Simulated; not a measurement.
# C7H8S: results and run times by method

C7H8S (SMILES C=CC1C=CC=C1S) has 16 atoms, and is taken here as neutral and with spin multiplicity 1. A run at the CCSD(T)/def2-SVP level (156 basis functions) needed 2.2 min, on 2 threads of an Intel Xeon at 2.5 GHz (Skylake/Cascade Lake). Every run below took under five minutes.

Neighbour distances: C–S 1.76 Å, C–C 1.34 to 1.52 Å, S–H 1.36 Å, C–H 1.10 to 1.11 Å. Single points, run with an electronic-structure code. Each run used 2 threads of an Intel Xeon at 2.5 GHz (Skylake/Cascade Lake).

| Method | Basis | Energy (hartree) | Correlation energy (hartree) | Wall time | Notes |
| --- | --- | --- | --- | --- | --- |
| MP2 | def2-TZVPP (371 functions) | −668.60290 | −1.29950 | 70 s | 12 frozen orbitals |
| CCSD(T) | def2-SVP (156 functions) | −668.04829 | −1.17637 | 2.2 min | 12 frozen orbitals |

No ratio is drawn from the two times, since the runs differ in settings.

Another geometry was used too. Neighbour distances: C–S 1.75 Å, C–C 1.32 to 1.50 Å, S–H 1.33 Å, C–H 1.07 to 1.09 Å. Single point, run with an electronic-structure code. Settings: def2-SVP (156 functions); no search from other starts. r²SCAN-D4 took 8.7 s on 2 threads of an Intel Xeon at 2.5 GHz (Skylake/Cascade Lake). Result: energy −669.17448 hartree, HOMO–LUMO gap 3.50 eV.

The CCSD(T)/def2-SVP run was launched with `dft run input.yaml --threads 2 --pin off --max-ram 5220MiB --events-out events.jsonl --progress --plain --runs-dir runs`.

Each time is the wall time of a single run on a host shared with other jobs, which makes it rough. The program was a development build of December 2026, and later builds may differ in speed. Unless noted, its times include a search for a lower state from other starts. The results hold for the settings shown, and need not be converged.
